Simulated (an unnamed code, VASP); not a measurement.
BaCaO2: results and run times by method

The system is a crystal of composition BaCaO2.

Cell: 4 atoms, space group P4/mmm, edges of 3.714, 3.714 and 5.232 Å, angles of 90°, 18.04 Å³ per atom. Single points, computed with the unnamed code. Settings: no spin polarisation.

Method      Basis                                k mesh  Gap (eV)  Pressure (GPa)  Correlation energy (eV/atom)  Wall time  Hardware                                            Notes
PBE         PAW, 420 eV                          8×8×6   2.09      1.5             –                             4.6 s      2 threads, Arm Neoverse V1                          also forces, stress and bands on a path
r²SCAN      PAW, 500 eV                          6×6×4   2.49      0.0             –                             4.5 s      2 threads, Arm Neoverse V1                          also forces and stress
HSE06       PAW, 420 eV                          4×4×4   3.51      −0.4            –                             27 s       4 threads, Arm Neoverse V1                          also forces, stress and bands on a path
PBE0        PAW, 420 eV                          6×6×4   4.25      −0.4            –                             1.7 min    2 threads, Arm Neoverse V1                          also forces, stress, bands on a path and fields on a grid
RPA@PBE     norm-conserving potentials, 1240 eV  4×4×2   –         –               −13.757                       7.6 min    1 × NVIDIA H100 + 2 threads, AMD EPYC 7R13 (Zen 3)  response to 243 eV, extrapolated; also fields on a grid
G₀W₀@HSE06  PAW, 420 eV                          4×4×4   4.22      –               –                             5.0 min    2 threads, Arm Neoverse V1                          271 empty bands; screening to 140 eV; contour deformation
G₀W₀@LDA    PAW, 420 eV                          4×4×4   3.71      –               –                             2.1 min    2 threads, Arm Neoverse V1                          271 empty bands; screening to 140 eV; contour deformation
G₀W₀@PBE    PAW, 420 eV                          4×4×4   3.77      –               –                             9.7 min    2 threads, Arm Neoverse V1                          498 empty bands; screening to 210 eV; contour deformation

No ratio to PBE is drawn for the higher levels, since the runs differ in hardware or settings. The 4.22 eV of G₀W₀@HSE06 is a quasiparticle gap; its starting point has 3.51 eV.

Another cell: 4 atoms, space group P4/mmm, edges of 3.760, 3.760 and 5.309 Å, angles of 90°, 18.77 Å³ per atom. Single points, run with VASP 6.6.1. Settings: plane waves to 500 eV with PAW (Ba_sv_GW, Ca_sv_GW, O_GW); a 4×4×3 k mesh; no spin polarisation. Each one ran with 1 MPI rank on an Intel Xeon Platinum 8488C (Sapphire Rapids).

Method        Gap (eV)  Lowest direct exciton (eV)  Notes
PBE           2.22      –                           also forces and stress
G₀W₀+BSE@PBE  3.81      3.15                        199 bands; screening to 150 eV; BSE over 3 filled and 6 empty bands; PRECFOCK = Fast in GW

The 3.81 eV of G₀W₀+BSE@PBE is a quasiparticle gap; its starting point has 2.22 eV. The exciton of G₀W₀+BSE@PBE is to be compared with that run's direct quasiparticle gap of 3.85 eV.

Starting cell: 4 atoms, space group P4/mmm, edges of 3.736, 3.736 and 5.259 Å, angles of 90°, 18.35 Å³ per atom. Relaxation of cell and atoms, computed with the unnamed code. Settings: plane waves to 500 eV with PAW; a 6×6×4 k mesh; no spin polarisation. r²SCAN took 18 s on 2 threads of an Arm Neoverse V1. Result: relaxed volume 18.04 Å³/atom, gap 2.49 eV.

Each step of the G₀W₀+BSE@PBE run was launched with:
    mpirun -np 1 vasp_std > vasp.out

Each time is the wall time of a single run on a shared host, where other jobs can slow it. Other jobs may have used the GPU too. The times of the unnamed code are those of a development build of December 2026. Gaps are read on the k mesh, which can miss the band edges. Results belong to these settings; their convergence is not shown here.
